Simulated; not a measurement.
Timings for C2H6BClSi: PBE, CCSD(T) and more

C2H6BClSi has 11 atoms, and is taken here as neutral and with spin multiplicity 1. A run at the CCSD(T)/def2-TZVPP level (261 basis functions) took 38 s, on 4 threads of an Intel Xeon 6975P-C (Granite Rapids).

Neighbour distances include: C–Cl 1.74 Å, Si–C 1.78 Å, B–Si 2.09 Å, C–C 1.48 Å. Single points, computed with an electronic-structure code. Each one ran with 4 threads of an Intel Xeon 6975P-C (Granite Rapids).

Method     Basis                       Energy (hartree)  Correlation energy (hartree)  HOMO–LUMO gap (eV)  Dipole (D)  Wall time  Notes
PBE-D4     def2-TZVPP (261 functions)  −853.88346        –                             3.77                2.27        1.6 s      also forces
r²SCAN-D4  def2-TZVPP (261 functions)  −854.24187        –                             4.20                2.39        2.7 s      also forces
B3LYP-D4   def2-TZVPP (261 functions)  −854.41604        –                             5.23                2.50        3.1 s      also forces
PBE0-D4    def2-TZVPP (261 functions)  −853.96532        –                             5.64                –           1.8 s
ωB97X-V    def2-TZVPP (261 functions)  −854.21952        –                             9.85                –           4.2 s
B2PLYP     def2-TZVPP (261 functions)  −854.00208        –                             –                   –           3.5 s      13 frozen orbitals
MP2        def2-QZVPP (491 functions)  −853.17008        −0.82663                      –                   –           15 s       13 frozen orbitals
CCSD(T)    def2-TZVPP (261 functions)  −853.17509        −0.85822                      –                   –           38 s       13 frozen orbitals

With matching settings and hardware, r²SCAN-D4/def2-TZVPP took about 1.7 times as long as PBE-D4/def2-TZVPP, and B3LYP-D4/def2-TZVPP about 2.0 times. No ratio to PBE-D4/def2-TZVPP is drawn for the other higher levels, since the runs differ in settings.

The CCSD(T)/def2-TZVPP run was launched with:
    dft run in.yaml --threads 4 --pin off --events-out ev --progress --plain --max-ram 10444MiB

Each time is the wall time of a single run on a shared host, where other jobs can slow it. The times of the program are those of a development build of December 2026. Unless noted, its times include a search for a lower state from other starts. Results belong to these settings; their convergence is not shown here.
